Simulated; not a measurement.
# What LDA and CCSD(T) cost for NbN3H5Cl

NbN3H5Cl (SMILES [NH]=[Nb]([NH2])([NH2])[Cl]) has 10 atoms, and is taken here as neutral and with spin multiplicity 1. A run at the CCSD(T)/def2-TZVPP level (261 basis functions) finished in 6.6 min, on 4 threads of an Arm Neoverse V2. Every run below took under ten minutes.

Neighbour distances: Nb–Cl 2.34 Å, Nb–N 1.74 to 1.97 Å, N–H 1.01 Å. Single points, computed with an electronic-structure code. Settings: core potential. Each one ran with 4 threads of an Arm Neoverse V2.

| Method | Basis | Energy (hartree) | Correlation energy (hartree) | HOMO–LUMO gap (eV) | Dipole (D) | Wall time | Notes |
| --- | --- | --- | --- | --- | --- | --- | --- |
| LDA | def2-TZVPP (261 functions) | −681.77416 | – | 4.32 | – | 1.8 s |  |
| BLYP-D4 | def2-TZVPP (261 functions) | −684.66975 | – | 4.30 | – | 3.2 s |  |
| B97M-V | def2-TZVPP (261 functions) | −684.58050 | – | 4.84 | – | 13 s |  |
| r²SCAN-D4 | def2-TZVPP (261 functions) | −684.63699 | – | 4.74 | 3.16 | 7.0 s | also forces |
| HSE06-D4 | def2-TZVPP (261 functions) | −684.34895 | – | 5.70 | – | 4.4 s |  |
| LC-ωPBE | def2-TZVPP (261 functions) | −684.48831 | – | 11.47 | – | 3.6 s |  |
| PBE0-D4 | def2-TZVPP (261 functions) | −684.36623 | – | 6.48 | – | 4.2 s |  |
| PBE-QIDH | def2-TZVPP (261 functions) | −684.19571 | – | – | – | 8.5 s | 8 frozen orbitals |
| MP2 | def2-QZVPP (472 functions) | −683.82358 | −1.42874 | – | – | 25 s | 8 frozen orbitals |
| RPA@PBE | def2-TZVPP (261 functions) | −684.27755 | −1.98457 | – | – | 8.5 s | 8 frozen orbitals |
| CCSD(T) | def2-TZVPP (261 functions) | −683.74999 | −1.38059 | – | – | 6.6 min | 8 frozen orbitals |

At the same numerical settings on the same kind of machine, PBE-QIDH/def2-TZVPP took about 4.9 times as long as LDA/def2-TZVPP, RPA@PBE/def2-TZVPP about 4.9 times and CCSD(T)/def2-TZVPP about 230 times. No ratio to LDA/def2-TZVPP is drawn for r²SCAN-D4/def2-TZVPP or MP2/def2-QZVPP, since the runs differ in settings.

The CCSD(T)/def2-TZVPP run was launched with `dft run in.yaml --threads 4 --pin off --events-out ev --progress --plain --max-ram 10444MiB`.

Times are wall-clock times, each measured once on a host shared with other jobs, which makes it rough. The times of the program are those of a development build of December 2026. Unless noted, its times include a search for a lower state from other starts. The results hold for the settings shown, and need not be converged.
